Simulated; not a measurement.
Timings for C3H8LiSn: PBE0, CCSD(T) and more

C3H8LiSn has 13 atoms, and is taken here with a charge of +1 and with spin multiplicity 1. A run at the CCSD(T)/def2-SVP level (117 basis functions) took 41 s, on 2 threads of an Arm Neoverse N1.

Neighbour distances include: Sn–C 2.28 Å, Li–Sn 3.22 Å, C–C 1.53 to 1.54 Å, Li–C 2.26 Å. Single points, run with an electronic-structure code. Settings: core potential. Each run used 2 threads of an Arm Neoverse N1.

Method   Basis                       Energy (hartree)  Correlation energy (hartree)  HOMO–LUMO gap (eV)  Wall time  Notes
PBE0     def2-TZVPD (256 functions)  −340.61292        –                             3.60                23 s       also forces
MP2      def2-TZVPP (274 functions)  −339.78378        −0.88226                      –                   20 s       7 frozen orbitals
CCSD(T)  def2-SVP (117 functions)    −339.38113        −0.61936                      –                   41 s       7 frozen orbitals

No ratio to PBE0/def2-TZVPD is drawn for MP2/def2-TZVPP or CCSD(T)/def2-SVP, since the runs differ in settings.

The CCSD(T)/def2-SVP run was launched with:
    dft run input.yaml --threads 2 --pin off --max-ram 4350MiB --events-out events.jsonl --progress --plain --runs-dir runs

Times are wall-clock times, each measured once on a host shared with other jobs, which makes it rough. The program was a development build of December 2026, and later builds may differ in speed. Unless noted, its times include a search for a lower state from other starts. Results belong to these settings; their convergence is not shown here.
